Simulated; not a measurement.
# Timings for BeGeP2: PBEsol and r²SCAN

The system is a crystal of composition BeGeP2. A relaxation of cell and atoms at the r²SCAN+rVV10 level (4 atoms, 8×8×8 k mesh) needed 55 s, on 2 threads of an Arm Neoverse V1. Every run below took under ten minutes.

Starting cell: 4 atoms, space group R-3m, edges of 7.369 Å, angles of 25.1°, 15.79 Å³ per atom. Relaxation of cell and atoms, run with an electronic-structure code. Further output: fields on a grid. Settings: plane waves to 500 eV with PAW; an 8×8×8 k mesh; no spin polarisation. r²SCAN+rVV10 took 55 s on 2 threads of an Arm Neoverse V1. Result: relaxed volume 16.05 Å³/atom, no gap.

Starting cell: 8 atoms, space group P1, edges of 7.375, 14.744 and 7.426 Å, angles of 24.9°, 24.9° and 25°, 15.78 Å³ per atom. Relaxation of cell and atoms, run with an electronic-structure code. Settings: plane waves to 420 eV with PAW; a 6×4×6 k mesh; no spin polarisation. PBEsol took 7.1 min on 2 threads of an Arm Neoverse V1. Result: relaxed volume 14.39 Å³/atom, no gap.

The r²SCAN+rVV10 run was launched with `dft run input.yaml --threads 2 --pin off --max-ram 2211MiB --backend cpu --events-out ev --progress --plain --runs-dir out`.

Times are wall-clock times, each measured once on a shared host, where other jobs can slow it. The program was a development build of December 2026, and later builds may differ in speed. Results belong to these settings; their convergence is not shown here.
